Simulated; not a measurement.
# How long does r²SCAN take for CH7B2N?

CH7B2N has 11 atoms, and is taken here with a charge of +1 and with spin multiplicity 2. A run at the r²SCAN-D4/def2-SVP level (91 basis functions) needed 2.7 s, on 2 threads of an Intel Xeon Platinum 8259CL (Cascade Lake).

Neighbour distances include: C–N 1.50 Å, B–N 1.55 Å, B–C 1.58 Å, B–B 1.68 Å. Single points, computed with an electronic-structure code. Settings: unrestricted. Each one ran with 2 threads of an Intel Xeon Platinum 8259CL (Cascade Lake).
- r²SCAN-D4 (def2-SVP, 91 functions; no search from other starts): 2.7 s; energy −146.23816 hartree
- HF (STO-3G, 27 functions): 0.24 s; energy −143.72110 hartree

No ratio is drawn from the two times, since the runs differ in settings.

The r²SCAN-D4/def2-SVP run was launched with `dft run input.yaml --threads 2 --pin off --max-ram 4350MiB --events-out events.jsonl --progress --plain --runs-dir runs`.

Times are wall-clock times, each measured once on a host shared with other jobs, which makes it rough. The program was a development build of December 2026, and later builds may differ in speed. Unless noted, its times include a search for a lower state from other starts. Results belong to these settings; their convergence is not shown here.
